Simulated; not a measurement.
# How long does B3LYP take for C2H10BNSi?

C2H10BNSi (SMILES BC(C)N[SiH3]) has 15 atoms, and is taken here as neutral and with spin multiplicity 1. A geometry optimisation at the B3LYP-D4/STO-3G level (39 basis functions) took 79 s, on 1 thread of an Arm Neoverse V2. Every run below took under five minutes.

Neighbour distances at the start include: Si–N 1.84 Å, C–N 1.53 Å, C–C 1.50 Å, B–C 1.56 Å. Geometry optimisations, run with an electronic-structure code.

| Method | Basis | Energy (hartree) | Dipole (D) | Wall time | Hardware |
| --- | --- | --- | --- | --- | --- |
| PBE-D4 | def2-SVP (124 functions) | −450.73243 | 3.25 | 26 s | 4 threads, Arm Neoverse V1 |
| B3LYP-D4 | STO-3G (39 functions) | −446.05271 | 4.22 | 79 s | 1 thread, Arm Neoverse V2 |

No ratio is drawn from the two times, since the runs differ in hardware and settings.

The B3LYP-D4/STO-3G run was launched with `dft run input.yaml --threads 1 --pin off --max-ram 2048MiB --backend cpu --events-out ev --progress --plain --runs-dir out`.

Times are wall-clock times, each measured once on a host shared with other jobs, which makes it rough. The times of the program are those of a development build of December 2026. Unless noted, its times include a search for a lower state from other starts. The results hold for the settings shown, and need not be converged.
